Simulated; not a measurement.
# WSe2 at 9 levels of theory: results, times and hardware

WSe2 has 3 atoms, and is taken here with a charge of −1 and with spin multiplicity 4, which need not be its ground state. A run at the CCSD(T)/def2-SVPD level (117 basis functions) needed 18 s, on 4 threads of an Arm Neoverse V1, building on an earlier run.

Neighbour distances: W–Se 2.34 Å. Single points, computed with an electronic-structure code. Settings: unrestricted; no search from other starts; core potential; started from an earlier run. Each one ran with 4 threads of an Arm Neoverse V1.

| Method | Basis | Energy (hartree) | Correlation energy (hartree) | Wall time | Notes |
| --- | --- | --- | --- | --- | --- |
| PBE-D4 | def2-TZVPD (157 functions) | −4869.65497 | – | 3.5 s |  |
| revPBE-D4 | def2-TZVPD (157 functions) | −4870.01252 | – | 3.5 s |  |
| r²SCAN-D4 | def2-TZVPD (157 functions) | −4870.35067 | – | 7.5 s |  |
| B3LYP-D4 | def2-TZVPD (157 functions) | −4870.42258 | – | 5.5 s |  |
| CAM-B3LYP-D4 | def2-TZVPD (157 functions) | −4870.51314 | – | 6.5 s |  |
| PBE0-D4 | def2-TZVPD (157 functions) | −4869.75372 | – | 5.5 s |  |
| MP2 | def2-TZVPD (157 functions) | −4867.08939 | −0.85383 | 4.6 s | 18 frozen orbitals |
| RPA@PBE | def2-TZVPD (157 functions) | −4867.41623 | −1.25212 | 5.5 s | 18 frozen orbitals |
| CCSD(T) | def2-SVPD (117 functions) | −4866.39056 | −0.76169 | 18 s | 18 frozen orbitals |

No ratio to PBE-D4/def2-TZVPD is drawn for the higher levels, because of different settings or a start from an earlier run. ⟨S²⟩ of the unrestricted determinant reaches 4.14, against 3.75 for a pure spin state.

The CCSD(T)/def2-SVPD run was launched with `dft run in.yaml --threads 4 --pin off --events-out ev --progress --plain --max-ram 3916MiB`.

Times are wall-clock times, each measured once on a host shared with other jobs, which makes it rough. The program was a development build of December 2026, and later builds may differ in speed. The results hold for the settings shown, and need not be converged.
